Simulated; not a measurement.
What HF and r²SCAN cost for AlSbNH5O

AlSbNH5O has 9 atoms, and is taken here as neutral and with spin multiplicity 1. A run at the r²SCAN-D4/def2-SVP level (97 basis functions) took 2.0 s, on 2 threads of an Intel Xeon Platinum 8259CL (Cascade Lake). Every run below took under ten seconds.

Neighbour distances include: Al–Sb 2.86 Å, Sb–N 1.77 Å, Al–O 1.64 Å, Al–H 1.54 Å. No bond of normal length joins AlSbNH3O, H and H, which come within 0.81 Å. Single points, computed with an electronic-structure code. Hardware for each run: 2 threads of an Intel Xeon Platinum 8259CL (Cascade Lake).

Method     Basis                    Energy (hartree)  HOMO–LUMO gap (eV)  Wall time  Notes
r²SCAN-D4  def2-SVP (97 functions)  −615.36462        3.04                2.0 s      no search from other starts; core potential
HF         STO-3G (51 functions)    −6620.67235       –                   1.2 s

No cost ratio is given, since the runs differ in settings.

The r²SCAN-D4/def2-SVP run was launched with:
    dft run input.yaml --threads 2 --pin off --max-ram 4350MiB --events-out events.jsonl --progress --plain --runs-dir runs

Each time is the wall time of a single run on a shared host, where other jobs can slow it. The program was a development build of December 2026, and later builds may differ in speed. Unless noted, its times include a search for a lower state from other starts. Results belong to these settings; their convergence is not shown here.
